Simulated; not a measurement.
# AlNSO: results and run times by method

AlNSO (SMILES [Al][O]N=S) has 4 atoms, and is taken here as neutral and with spin multiplicity 1. A run at the r²SCAN-D4/def2-SVP level (64 basis functions) took 1.5 s, on 1 thread of an Arm Neoverse V2. Every run below took under ten seconds.

Neighbour distances: N–S 1.54 Å, Al–O 1.66 Å, N–O 1.37 Å. Single points, run with an electronic-structure code. Each run used 1 thread of an Arm Neoverse V2.
- r²SCAN-D4 (def2-SVP, 64 functions; no search from other starts): 1.5 s; energy −770.09781 hartree
- HF (STO-3G, 28 functions): 0.14 s; energy −759.68158 hartree

No ratio is drawn from the two times, since the runs differ in settings.

The r²SCAN-D4/def2-SVP run was launched with `dft run input.yaml --threads 1 --pin off --max-ram 2610MiB --events-out events.jsonl --progress --plain --runs-dir runs`.

Times are wall-clock times, each measured once on a host shared with other jobs, which makes it rough. The program was a development build of December 2026, and later builds may differ in speed. Unless noted, its times include a search for a lower state from other starts. Results belong to these settings; their convergence is not shown here.
